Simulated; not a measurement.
# C2HBCl: results and run times by method

C2HBCl has 5 atoms, and is taken here as neutral and with spin multiplicity 2. A run at the CCSD(T)/def2-TZVPP level (149 basis functions) took 1.8 min, on 2 threads of an Arm Neoverse V1. Every run below took under five minutes.

Neighbour distances: C–Cl 1.96 Å, B–Cl 1.70 Å, B–C 1.45 Å, C–H 1.12 Å. Single points, run with an electronic-structure code. Settings: def2-TZVPP (149 functions); unrestricted. Each run used 2 threads of an Arm Neoverse V1.

| Method | Energy (hartree) | Correlation energy (hartree) | Wall time | Notes |
| --- | --- | --- | --- | --- |
| PBE-D4 | −561.20030 | – | 15 s |  |
| r²SCAN-D4 | −561.43130 | – | 40 s |  |
| B3LYP-D4 | −561.54642 | – | 24 s |  |
| PBE0-D4 | −561.23592 | – | 28 s |  |
| ωB97M-V | −561.45212 | – | 84 s |  |
| CCSD(T) | −560.78001 | −0.57420 | 1.8 min | 8 frozen orbitals |

No ratio to PBE-D4 is drawn for the higher levels, because of different settings or searches for a lower state. ⟨S²⟩ of the unrestricted determinant reaches 1.79, against 0.75 for a pure spin state.

The CCSD(T) run was launched with `dft run in.yaml --threads 2 --pin off --events-out ev --progress --plain --max-ram 4352MiB`.

Each time is the wall time of a single run on a host shared with other jobs, which makes it rough. The program was a development build of December 2026, and later builds may differ in speed. Unless noted, its times include a search for a lower state from other starts. The results hold for the settings shown, and need not be converged.
